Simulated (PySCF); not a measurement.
# The cost of calculations on WOF5

WOF5 has 7 atoms, and is taken here with a charge of −1 and with spin multiplicity 1. A run at the PBE0 level (116 basis functions) took 6.2 s in PySCF, on 2 threads of an Arm Neoverse V1, building on an earlier run. Every run below took under ten seconds.

Neighbour distances: W–F 1.91 to 1.98 Å, W–O 1.74 Å. Single points with forces, run with PySCF 2.14.0. Settings: W def2-SVP with ECP60, O def2-SVP, F def2-SVP (116 functions); density fitting; started from an earlier run. Each one ran with 2 threads of an Arm Neoverse V1.

| Method | Energy (hartree) | HOMO–LUMO gap (eV) | Wall time |
| --- | --- | --- | --- |
| BP86 | −641.61364 | 4.08 | 5.9 s |
| revPBE | −641.37120 | 4.10 | 6.2 s |
| M06-L | −641.46114 | 4.48 | 9.6 s |
| PBE0 | −640.90831 | 6.65 | 6.2 s |

No ratio to BP86 is drawn for M06-L or PBE0, because of a start from an earlier run.

The PBE0 run was launched with `OMP_NUM_THREADS=2 python run.py`.

Times are wall-clock times, each measured once on a shared host, where other jobs can slow it. Results belong to these settings; their convergence is not shown here.
